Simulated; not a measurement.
# C2F2LiO: results and run times by method

C2F2LiO has 6 atoms, and is taken here as neutral and with spin multiplicity 2. A run at the CCSD(T)/def2-SVP level (79 basis functions) needed 51 s, on 1 thread of an Arm Neoverse V1.

Neighbour distances include: C–F 1.32 to 1.55 Å, C–O 1.24 Å, C–C 1.36 Å, Li–F 1.80 Å. Single points, computed with an electronic-structure code. Settings: unrestricted. Each run used 1 thread of an Arm Neoverse V1.
- MP2 (def2-TZVPP, 174 functions; 5 frozen orbitals): 30 s; energy −358.04380 hartree, correlation energy −1.03582 hartree
- CCSD(T) (def2-SVP, 79 functions; 5 frozen orbitals): 51 s; energy −357.40132 hartree, correlation energy −0.82708 hartree

No cost ratio is given, since the runs differ in settings. ⟨S²⟩ of the unrestricted determinant reaches 1.05, against 0.75 for a pure spin state. The T1 diagnostic reaches 0.049, so coupled cluster is less dependable here than usual.

The CCSD(T)/def2-SVP run was launched with `dft run input.yaml --threads 1 --pin off --max-ram 2610MiB --events-out events.jsonl --progress --plain --runs-dir runs`.

Each time is the wall time of a single run on a host shared with other jobs, which makes it rough. The times of the program are those of a development build of December 2026. Unless noted, its times include a search for a lower state from other starts. Results belong to these settings; their convergence is not shown here.
